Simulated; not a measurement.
# Ta2O5 at 8 levels of theory: results, times and hardware

Ta2O5 has 7 atoms, and is taken here as neutral and with spin multiplicity 1. A run at the CCSD(T)/def2-SVP level (134 basis functions) took 57 s, on 4 threads of an Arm Neoverse V2, building on an earlier run. Every run below took under a minute.

Neighbour distances: Ta–Ta 2.71 Å, Ta–O 1.73 to 2.48 Å, O–O 1.47 Å. Single points, run with an electronic-structure code. Settings: no search from other starts; core potential; started from an earlier run. Hardware for each run: 4 threads of an Arm Neoverse V2.

| Method | Basis | Energy (hartree) | Correlation energy (hartree) | HOMO–LUMO gap (eV) | Dipole (D) | Wall time | Notes |
| --- | --- | --- | --- | --- | --- | --- | --- |
| BLYP-D4 | def2-TZVP (235 functions) | −490.46932 | – | 1.60 | – | 2.9 s |  |
| PBE-D4 | def2-TZVP (235 functions) | −490.21119 | – | 1.66 | 5.55 | 3.6 s | also forces |
| r²SCAN-D4 | def2-TZVP (235 functions) | −490.37883 | – | 1.84 | – | 6.5 s |  |
| PBE0-D4 | def2-TZVP (235 functions) | −490.05351 | – | 3.00 | – | 5.5 s |  |
| r²SCANh-D4 | def2-TZVP (235 functions) | −490.29264 | – | 2.35 | – | 7.5 s |  |
| MP2 | def2-TZVP (235 functions) | −489.26754 | −1.95472 | – | – | 5.5 s | 5 frozen orbitals |
| RPA@PBE | def2-TZVP (235 functions) | −489.91793 | −2.75289 | – | – | 10 s | 5 frozen orbitals |
| CCSD(T) | def2-SVP (134 functions) | −488.38208 | −1.58320 | – | – | 57 s | 5 frozen orbitals |

No ratio to PBE-D4/def2-TZVP is drawn for the higher levels, since the runs differ in settings.

The CCSD(T)/def2-SVP run was launched with `dft run in.yaml --threads 4 --pin off --events-out ev --progress --plain --max-ram 4787MiB`.

Times are wall-clock times, each measured once on a host shared with other jobs, which makes it rough. The program was a development build of December 2026, and later builds may differ in speed. The results hold for the settings shown, and need not be converged.
